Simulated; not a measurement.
C3H3FSe: results and run times by method

C3H3FSe (SMILES C=C(F)C=[Se]) has 8 atoms, and is taken here as neutral and with spin multiplicity 1. A run at the r²SCAN-D4/def2-SVP level (103 basis functions) finished in 2.9 s, on 2 threads of an Intel Xeon at 2.5 GHz (Skylake/Cascade Lake).

Neighbour distances: C–Se 1.76 Å, C–F 1.35 Å, C–C 1.34 to 1.43 Å, C–H 1.07 to 1.09 Å. Single points, computed with an electronic-structure code. Each one ran with 2 threads of an Intel Xeon at 2.5 GHz (Skylake/Cascade Lake).

Method     Basis                     Energy (hartree)  Wall time  Notes
r²SCAN-D4  def2-SVP (103 functions)  −2616.89007       2.9 s      no search from other starts
HF         STO-3G (41 functions)     −2585.45778       0.70 s

No cost ratio is given, since the runs differ in settings.

The r²SCAN-D4/def2-SVP run was launched with:
    dft run input.yaml --threads 2 --pin off --max-ram 4350MiB --events-out events.jsonl --progress --plain --runs-dir runs

Times are wall-clock times, each measured once on a host shared with other jobs, which makes it rough. The times of the program are those of a development build of December 2026. Unless noted, its times include a search for a lower state from other starts. Results belong to these settings; their convergence is not shown here.
